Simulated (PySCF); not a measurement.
# Timings for C6H10O: B97-D and PBE0

C6H10O (SMILES C=CC(=C)COC) has 17 atoms, and is taken here as neutral and with spin multiplicity 1. An NMR calculation at the PBE0/pcSseg-1 level (169 basis functions) finished in 29 s in PySCF, on 1 thread of an Intel Xeon Platinum 8259CL (Cascade Lake). Every run below took under five minutes.

Neighbour distances: C–O 1.40 to 1.41 Å, C–C 1.33 to 1.51 Å, C–H 1.07 to 1.10 Å. NMR calculations with field gradients, run with PySCF 2.14.0 (with in-house routines). Settings: pcSseg-1 (169 functions); density fitting. Hardware for each run: 1 thread of an Intel Xeon Platinum 8259CL (Cascade Lake).
- B97-D (also a triplet excitation and fields on a grid): 60 s; mean C shielding 73.1 ppm, mean H shielding 27.09 ppm, HOMO–LUMO gap 4.11 eV
- PBE0: 29 s; mean C shielding 74.7 ppm, mean H shielding 26.94 ppm, HOMO–LUMO gap 6.02 eV

No cost ratio is given, since the runs differ in settings.

Each time is the wall time of a single run on a shared host, where other jobs can slow it. Results belong to these settings; their convergence is not shown here.
